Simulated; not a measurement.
# C3H7FO: results and run times by method

C3H7FO (SMILES CC(O)CF) has 12 atoms, and is taken here as neutral and with spin multiplicity 3, which need not be its ground state. A run at the CCSD(T)/def2-SVP level (105 basis functions) took 5.0 min, on 1 thread of an Arm Neoverse V2. Every run below took under ten minutes.

Neighbour distances include: C–F 1.39 Å, C–O 1.41 Å, C–C 1.51 to 1.52 Å, O–H 0.96 Å. Single points, run with an electronic-structure code. Settings: def2-SVP (105 functions); unrestricted. Each run used 1 thread of an Arm Neoverse V2.

| Method | Energy (hartree) | Correlation energy (hartree) | Wall time | Notes |
| --- | --- | --- | --- | --- |
| BLYP | −293.00288 | – | 22 s |  |
| SVWN5 | −290.81992 | – | 11 s |  |
| r²SCAN | −292.93492 | – | 36 s |  |
| HF | −291.47483 | – | 7.8 s |  |
| B3LYP | −293.08944 | – | 24 s |  |
| BHLYP | −292.92530 | – | 21 s |  |
| PBE0 | −292.76891 | – | 28 s |  |
| MP2 | −292.23473 | −0.75990 | 8.1 s | 5 frozen orbitals |
| CCSD(T) | −292.31577 | −0.84094 | 5.0 min | 5 frozen orbitals |

No ratio to BLYP is drawn for the higher levels, because of different settings or searches for a lower state. MP2 gives 90 % of the correlation energy of CCSD(T).

The CCSD(T) run was launched with `dft run molecule.yaml --threads 1 --pin off --max-ram 2610MiB --events-out events.jsonl --progress --plain --runs-dir runs`.

Times are wall-clock times, each measured once on a shared host, where other jobs can slow it. The times of the program are those of a development build of December 2026. Unless noted, its times include a search for a lower state from other starts. The results hold for the settings shown, and need not be converged.
